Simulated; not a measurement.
What PBE and PBE0 cost for C6H14Br2HfO4

C6H14Br2HfO4 has 27 atoms, and is taken here as neutral and with spin multiplicity 3, which need not be its ground state. A run at the PBE0-D4/def2-SVP level (306 basis functions) needed 77 s, on 4 threads of an Arm Neoverse V2. Every run below took under five minutes.

Neighbour distances include: Hf–Br 2.54 to 2.63 Å, Hf–O 1.96 to 2.41 Å, Hf–C 3.00 to 3.01 Å, C–O 1.39 to 1.44 Å. Single points, run with an electronic-structure code. Settings: def2-SVP (306 functions); unrestricted; no search from other starts; core potential. Each one ran with 4 threads of an Arm Neoverse V2.

Method     Energy (hartree)  Wall time  Notes
PBE-D4     −5731.99736       28 s       started from an earlier run
r²SCAN-D4  −5733.08489       82 s       started from an earlier run
PBE0-D4    −5732.16335       77 s

No ratio to PBE-D4 is drawn for r²SCAN-D4 or PBE0-D4, because of different settings or a start from an earlier run.

The PBE0-D4 run was launched with:
    dft run in.yaml --threads 4 --pin off --events-out ev --progress --plain --max-ram 6963MiB

Each time is the wall time of a single run on a host shared with other jobs, which makes it rough. The times of the program are those of a development build of December 2026. Results belong to these settings; their convergence is not shown here.
